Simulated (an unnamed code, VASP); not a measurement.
# MnPb at 2 levels of theory: results, times and hardware

The system is a crystal of composition MnPb. A relaxation of cell and atoms at the r²SCAN level (4 atoms, 5×5×3 k mesh) finished in 32 s in the unnamed code, on 1 thread of an Intel Xeon 6975P-C (Granite Rapids).

Starting cell: 4 atoms, space group P6_3/mmc, edges of 4.226, 4.226 and 6.015 Å, angles of 90°, 90° and 120°, 23.26 Å³ per atom. Relaxation of cell and atoms, computed with the unnamed code. Settings: plane waves to 500 eV with PAW; a 5×5×3 k mesh; no spin polarisation. r²SCAN took 32 s on 1 thread of an Intel Xeon 6975P-C (Granite Rapids). Result: relaxed volume 19.26 Å³/atom, no gap.

The starting cell is the same as at the start above. Relaxation of cell and atoms, run with VASP 6.6.1. Settings: plane waves to 500 eV with PAW (Mn_pv, Pb_d); a 5×5×3 shifted k mesh; no spin polarisation; symmetry off; PBE+U (U = 2 eV on Mn) with 4 MPI ranks on an Intel Xeon Platinum 8375C (Ice Lake). Result: relaxed volume 19.80 Å³/atom, no gap.

The r²SCAN run was launched with `dft run input.yaml --threads 1 --pin off --max-ram 2560MiB --backend cpu --events-out ev --progress --plain --runs-dir out`.

Times are wall-clock times, each measured once on a shared host, where other jobs can slow it. The times of the unnamed code are those of a development build of December 2026. Results belong to these settings; their convergence is not shown here.
